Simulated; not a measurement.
# C4H6O2S: results and run times by method

C4H6O2S (SMILES CSCC(=O)C=O) has 13 atoms, and is taken here as neutral and with spin multiplicity 1. A run at the r²SCAN-D4/def2-SVP level (132 basis functions) finished in 1.9 s, on 4 threads of an Arm Neoverse V1. Every run below took under ten seconds.

Neighbour distances: C–S 1.81 to 1.83 Å, C–O 1.20 to 1.22 Å, C–C 1.49 to 1.51 Å, C–H 1.08 to 1.10 Å. Single points, run with an electronic-structure code. Hardware for each run: 4 threads of an Arm Neoverse V1.
- r²SCAN-D4 (def2-SVP, 132 functions; no search from other starts): 1.9 s; energy −704.09968 hartree
- HF (STO-3G, 45 functions): 0.20 s; energy −693.91208 hartree

No cost ratio is given, since the runs differ in settings.

The r²SCAN-D4/def2-SVP run was launched with `dft run input.yaml --threads 4 --pin off --max-ram 7830MiB --events-out events.jsonl --progress --plain --runs-dir runs`.

Times are wall-clock times, each measured once on a host shared with other jobs, which makes it rough. The times of the program are those of a development build of December 2026. Unless noted, its times include a search for a lower state from other starts. Results belong to these settings; their convergence is not shown here.
